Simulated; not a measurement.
# Timings for CH4LiMgN: PBE, CCSD(T) and more

CH4LiMgN has 8 atoms, and is taken here as neutral and with spin multiplicity 1. A run at the CCSD(T)/def2-TZVPP level (169 basis functions) took 84 s, on 2 threads of an Arm Neoverse N1. Every run below took under five minutes.

Neighbour distances include: Mg–C 2.22 Å, Li–Mg 2.66 Å, C–N 1.29 Å, Li–C 2.01 Å. Single points, run with an electronic-structure code. Settings: def2-TZVPP (169 functions). Hardware for each run: 2 threads of an Arm Neoverse N1.

| Method | Energy (hartree) | Correlation energy (hartree) | HOMO–LUMO gap (eV) | Wall time | Notes |
| --- | --- | --- | --- | --- | --- |
| PBE-D4 | −302.55445 | – | – | 3.0 s |  |
| r²SCAN-D4 | −302.73188 | – | – | 6.5 s |  |
| B3LYP-D4 | −302.87027 | – | – | 4.0 s |  |
| PBE0-D4 | −302.58337 | – | 3.44 | 3.9 s |  |
| ωB97M-V | −302.75964 | – | – | 14 s |  |
| CCSD(T) | −302.35095 | −0.68168 | – | 84 s | 3 frozen orbitals |

With matching settings and hardware, r²SCAN-D4 took about 2.2 times as long as PBE-D4, ωB97M-V about 4.7 times and CCSD(T) about 28 times.

The CCSD(T) run was launched with `dft run in.yaml --threads 2 --pin off --events-out ev --progress --plain --max-ram 4352MiB`.

Times are wall-clock times, each measured once on a shared host, where other jobs can slow it. The times of the program are those of a development build of December 2026. Unless noted, its times include a search for a lower state from other starts. Results belong to these settings; their convergence is not shown here.
